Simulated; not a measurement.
# Timings for CuSn23O48: r²SCAN and HSE06

The system is a supercell of composition CuSn23O48 with a charge of −1 per cell. A run at the HSE06 level (72 atoms, 1×1×1 shifted k mesh) finished in 36 s, on one NVIDIA GB200 GPU and 8 threads of an Arm Neoverse V2. Every run below took under a minute.

Cell: 72 atoms, edges of 9.538, 9.538 and 9.636 Å, angles of 90°, 12.18 Å³ per atom. Single points with forces, populations and analysis of states, run with an electronic-structure code. Settings: a 1×1×1 shifted k mesh; spin-polarised; symmetry off. Hardware for each run: one NVIDIA GB200 GPU and 8 threads of an Arm Neoverse V2.

| Method | Basis | Gap (eV) | Largest force (eV/Å) | Net moment (μB) | Wall time |
| --- | --- | --- | --- | --- | --- |
| r²SCAN | PAW, 500 eV | 1.48 | 0.125 | 2.00 | 4.9 s |
| HSE06 | PAW, 420 eV | 2.74 | 0.183 | 2.00 | 36 s |

No ratio is drawn from the two times, since the runs differ in settings.

The HSE06 run was launched with `dft run in.yaml --threads 8 --pin off --max-ram 118750MiB --runs-dir r --events-out ev --progress --plain --backend cuda --devices 0, --max-vram 170GiB`.

Each time is the wall time of a single run on a shared host, where other jobs can slow it. Other jobs may have used the GPU too. The program was a development build of December 2026, and later builds may differ in speed. With spin, its times can include a search for a lower state. Gaps lie between the cell's highest filled and lowest empty level on the k mesh. The results hold for the settings shown, and need not be converged.
